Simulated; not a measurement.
# What LDA and CCSD(T) cost for C8H16O2

C8H16O2 (SMILES CC(C)COC(=O)C(C)C) has 26 atoms, and is taken here as neutral and with spin multiplicity 1. A run at the CCSD(T)/def2-TZVPP level (534 basis functions) took 65 s, on one NVIDIA H100 GPU and 4 threads of an AMD EPYC 7R13 (Zen 3). Every run below took under five minutes.

Neighbour distances: C–O 1.20 to 1.43 Å, C–C 1.51 to 1.52 Å, C–H 1.09 to 1.10 Å. Single points, run with an electronic-structure code. Hardware for each run: one NVIDIA H100 GPU and 4 threads of an AMD EPYC 7R13 (Zen 3).

| Method | Basis | Energy (hartree) | Correlation energy (hartree) | HOMO–LUMO gap (eV) | Dipole (D) | Wall time | Notes |
| --- | --- | --- | --- | --- | --- | --- | --- |
| LDA | def2-TZVPP (534 functions) | −461.10744 | – | 5.30 | – | 2.1 s |  |
| revPBE-D4 | def2-TZVPP (534 functions) | −465.05918 | – | 5.40 | – | 2.5 s |  |
| B97M-V | def2-TZVPP (534 functions) | −465.11136 | – | 6.23 | – | 5.0 s |  |
| r²SCAN-D4 | def2-TZVPP (534 functions) | −464.88014 | – | 5.96 | 2.21 | 4.0 s | also forces |
| BHLYP-D4 | def2-TZVPP (534 functions) | −464.88739 | – | 10.84 | – | 2.2 s |  |
| HSE06-D4 | def2-TZVPP (534 functions) | −464.58513 | – | 7.38 | – | 3.7 s |  |
| PBE0-D4 | def2-TZVPP (534 functions) | −464.61292 | – | 8.17 | – | 2.3 s |  |
| B2PLYP | def2-TZVPP (534 functions) | −464.74463 | – | – | – | 5.5 s | 10 frozen orbitals |
| MP2 | def2-QZVPP (1050 functions) | −464.18206 | −1.96575 | – | – | 7.0 s | 10 frozen orbitals |
| RPA@PBE | def2-TZVPP (534 functions) | −465.09193 | −3.00278 | – | – | 3.9 s | 10 frozen orbitals |
| CCSD(T) | def2-TZVPP (534 functions) | −464.19375 | −1.99858 | – | – | 65 s | 10 frozen orbitals |

No ratio to LDA/def2-TZVPP is drawn for the higher levels, because of different settings or a GPU on a shared host.

Another geometry was used too. Neighbour distances: C–O 1.32 to 1.60 Å, C–C 1.42 to 1.69 Å, C–H 0.86 to 1.18 Å. No bond of normal length joins C8H15O2 and H, which come within 1.35 Å. The geometry need not be a minimum. Single point, run with an electronic-structure code. Settings: STO-3G (66 functions). CCSDT (10 frozen orbitals) took 3.6 min on 4 threads of an AMD EPYC 7R13 (Zen 3). Result: energy −456.65361 hartree, correlation energy −0.69656 hartree.

The CCSD(T)/def2-TZVPP run was launched with `dft run in.yaml --threads 4 --pin off --events-out ev --progress --plain --max-ram 63488MiB --backend cuda --devices 0, --max-vram 37GiB`.

Each time is the wall time of a single run on a shared host, where other jobs can slow it. Other jobs may have used the GPU too. The program was a development build of December 2026, and later builds may differ in speed. Unless noted, its times include a search for a lower state from other starts. Results belong to these settings; their convergence is not shown here.
